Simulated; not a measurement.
# Timings for MgAlHF: PBE and PBE0

MgAlHF has 4 atoms, and is taken here as neutral and with spin multiplicity 2. A geometry optimisation at the PBE0-D4/def2-TZVP level (106 basis functions) needed 9.5 s, on 2 threads of an Intel Xeon Platinum 8488C (Sapphire Rapids). Every run below took under ten seconds.

Neighbour distances at the start: Mg–Al 2.87 Å, Mg–F 1.78 Å, Mg–H 1.89 Å. Geometry optimisation, run with an electronic-structure code. Settings: def2-TZVP (106 functions); unrestricted. PBE0-D4 took 9.5 s on 2 threads of an Intel Xeon Platinum 8488C (Sapphire Rapids). Result: energy −542.69904 hartree, dipole 2.91 D.

Neighbour distances at the start: Mg–Al 2.72 Å, Mg–F 1.76 Å, Mg–H 1.72 Å. Geometry optimisation, run with an electronic-structure code. Settings: def2-SVP (55 functions); unrestricted. PBE-D4 took 8.5 s on 2 threads of an Intel Xeon Platinum 8488C (Sapphire Rapids). Result: energy −542.37891 hartree, dipole 2.81 D.

The PBE0-D4/def2-TZVP run was launched with `dft run in.yaml --threads 2 --pin off --events-out ev --progress --plain --max-ram 4352MiB`.

Each time is the wall time of a single run on a host shared with other jobs, which makes it rough. The program was a development build of December 2026, and later builds may differ in speed. Unless noted, its times include a search for a lower state from other starts. The results hold for the settings shown, and need not be converged.
